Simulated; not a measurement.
# Timings for C4H6OS: PBE, CCSD(T) and more

C4H6OS (SMILES C#COCCS) has 12 atoms, and is taken here as neutral and with spin multiplicity 1. A run at the CCSD(T)/def2-TZVPP level (281 basis functions) took 5.3 min, on 4 threads of an Arm Neoverse V2. Every run below took under ten minutes.

Neighbour distances include: C–S 1.81 Å, C–O 1.29 to 1.44 Å, C–C 1.20 to 1.51 Å, S–H 1.34 Å. Single points, computed with an electronic-structure code. Each one ran with 4 threads of an Arm Neoverse V2.

| Method | Basis | Energy (hartree) | Correlation energy (hartree) | HOMO–LUMO gap (eV) | Dipole (D) | Wall time | Notes |
| --- | --- | --- | --- | --- | --- | --- | --- |
| PBE-D4 | def2-TZVPP (281 functions) | −629.00546 | – | 4.94 | 0.96 | 3.1 s | also forces |
| r²SCAN-D4 | def2-TZVPP (281 functions) | −629.29494 | – | 5.54 | 0.97 | 6.0 s | also forces |
| PBE0-D4 | def2-TZVPP (281 functions) | −629.05053 | – | 7.15 | – | 3.9 s |  |
| ωB97M-V | def2-TZVPP (281 functions) | −629.34049 | – | 11.15 | 1.03 | 14 s | also forces |
| ωB97X-V | def2-TZVPP (281 functions) | −629.32263 | – | 11.57 | – | 9.5 s |  |
| B2PLYP | def2-TZVPP (281 functions) | −629.13820 | – | – | – | 7.5 s | 10 frozen orbitals |
| MP2 | def2-QZVPP (535 functions) | −628.51341 | −1.12737 | – | – | 34 s | 10 frozen orbitals |
| CCSD(T) | def2-TZVPP (281 functions) | −628.50917 | −1.14465 | – | – | 5.3 min | 10 frozen orbitals |

With matching settings and hardware, r²SCAN-D4/def2-TZVPP took about 2.0 times as long as PBE-D4/def2-TZVPP, and ωB97M-V/def2-TZVPP about 4.4 times. No ratio to PBE-D4/def2-TZVPP is drawn for the other higher levels, since the runs differ in settings.

The CCSD(T)/def2-TZVPP run was launched with `dft run in.yaml --threads 4 --pin off --events-out ev --progress --plain --max-ram 10444MiB`.

Each time is the wall time of a single run on a shared host, where other jobs can slow it. The program was a development build of December 2026, and later builds may differ in speed. Unless noted, its times include a search for a lower state from other starts. The results hold for the settings shown, and need not be converged.
